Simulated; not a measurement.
# C2H6AlFSi at 2 levels of theory: results, times and hardware

C2H6AlFSi (SMILES [F][AlH2-][CH+][C][SiH3]) has 11 atoms, and is taken here as neutral and with spin multiplicity 1. A run at the r²SCAN-D4/def2-SVP level (108 basis functions) needed 2.3 s, on 2 threads of an Arm Neoverse V2. Every run below took under ten seconds.

Neighbour distances include: Al–F 1.66 Å, Si–C 1.87 Å, Al–C 2.34 Å, C–C 1.21 Å. Single points, computed with an electronic-structure code. Each run used 2 threads of an Arm Neoverse V2.
- r²SCAN-D4 (def2-SVP, 108 functions; no search from other starts): 2.3 s; energy −711.11926 hartree
- HF (STO-3G, 39 functions): 0.24 s; energy −700.90062 hartree

No cost ratio is given, since the runs differ in settings.

The r²SCAN-D4/def2-SVP run was launched with `dft run input.yaml --threads 2 --pin off --max-ram 4350MiB --events-out events.jsonl --progress --plain --runs-dir runs`.

Times are wall-clock times, each measured once on a shared host, where other jobs can slow it. The program was a development build of December 2026, and later builds may differ in speed. Unless noted, its times include a search for a lower state from other starts. Results belong to these settings; their convergence is not shown here.
